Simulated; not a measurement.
# How long does r²SCAN take for InSiPH5O?

InSiPH5O has 9 atoms, and is taken here with a charge of +1 and with spin multiplicity 1. A run at the r²SCAN-D4/def2-SVP level (101 basis functions) needed 2.1 s, on 2 threads of an Intel Xeon Platinum 8259CL (Cascade Lake). Every run below took under ten seconds.

Neighbour distances: In–O 2.47 Å, Si–O 1.53 Å, P–H 1.39 Å, Si–H 1.45 Å. No bond of normal length joins InSiH2O and PH3, which come within 3.16 Å. Single points, run with an electronic-structure code. Hardware for each run: 2 threads of an Intel Xeon Platinum 8259CL (Cascade Lake).

| Method | Basis | Energy (hartree) | HOMO–LUMO gap (eV) | Wall time | Notes |
| --- | --- | --- | --- | --- | --- |
| r²SCAN-D4 | def2-SVP (101 functions) | −898.72699 | 3.75 | 2.1 s | no search from other starts; core potential |
| HF | STO-3G (55 functions) | −6381.97300 | – | 0.99 s |  |

No ratio is drawn from the two times, since the runs differ in settings.

The r²SCAN-D4/def2-SVP run was launched with `dft run input.yaml --threads 2 --pin off --max-ram 4350MiB --events-out events.jsonl --progress --plain --runs-dir runs`.

Each time is the wall time of a single run on a shared host, where other jobs can slow it. The times of the program are those of a development build of December 2026. Unless noted, its times include a search for a lower state from other starts. Results belong to these settings; their convergence is not shown here.
